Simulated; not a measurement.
# C5H9NS2 at 3 levels of theory: results, times and hardware

C5H9NS2 (SMILES CSC=CCC(N)=S) has 17 atoms, and is taken here as neutral and with spin multiplicity 1. A run at the CCSD(T)/def2-SVP level (165 basis functions) took 57 s, on 4 threads of an Arm Neoverse V2.

Neighbour distances include: C–S 1.65 to 1.80 Å, C–N 1.34 Å, C–C 1.34 to 1.52 Å, N–H 1.01 Å. Single points, computed with an electronic-structure code. Each one ran with 4 threads of an Arm Neoverse V2.

| Method | Basis | Energy (hartree) | Correlation energy (hartree) | Wall time | Notes |
| --- | --- | --- | --- | --- | --- |
| MP2 | def2-TZVPP (396 functions) | −1045.57177 | −1.38352 | 15 s | 16 frozen orbitals |
| CCSD(T) | def2-SVP (165 functions) | −1044.85983 | −1.22998 | 57 s | 16 frozen orbitals |

No ratio is drawn from the two times, since the runs differ in settings.

Another geometry was used too. Neighbour distances include: C–S 1.64 to 1.82 Å, C–N 1.34 Å, C–C 1.33 to 1.51 Å, N–H 1.01 Å. Single point, computed with an electronic-structure code. Settings: def2-SVP (165 functions); no search from other starts. r²SCAN-D4 took 2.3 s on 4 threads of an Arm Neoverse V2. Result: energy −1046.43536 hartree.

The CCSD(T)/def2-SVP run was launched with `dft run input.yaml --threads 4 --pin off --max-ram 7830MiB --events-out events.jsonl --progress --plain --runs-dir runs`.

Times are wall-clock times, each measured once on a shared host, where other jobs can slow it. The program was a development build of December 2026, and later builds may differ in speed. Unless noted, its times include a search for a lower state from other starts. The results hold for the settings shown, and need not be converged.
